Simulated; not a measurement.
# The cost of calculations on C5H2ClF

C5H2ClF (SMILES C#CC1(Cl)C=C1F) has 9 atoms, and is taken here as neutral and with spin multiplicity 1. A run at the r²SCAN-D4/def2-SVP level (112 basis functions) took 3.3 s, on 2 threads of an Arm Neoverse N1.

Neighbour distances: C–Cl 1.80 Å, C–F 1.31 Å, C–C 1.20 to 1.52 Å, C–H 1.05 to 1.06 Å. Single points, run with an electronic-structure code. Each one ran with 2 threads of an Arm Neoverse N1.
- r²SCAN-D4 (def2-SVP, 112 functions; no search from other starts): 3.3 s; energy −751.04521 hartree
- HF (STO-3G, 41 functions): 0.36 s; energy −740.58620 hartree

No cost ratio is given, since the runs differ in settings.

The r²SCAN-D4/def2-SVP run was launched with `dft run input.yaml --threads 2 --pin off --max-ram 4350MiB --events-out events.jsonl --progress --plain --runs-dir runs`.

Each time is the wall time of a single run on a host shared with other jobs, which makes it rough. The times of the program are those of a development build of December 2026. Unless noted, its times include a search for a lower state from other starts. Results belong to these settings; their convergence is not shown here.
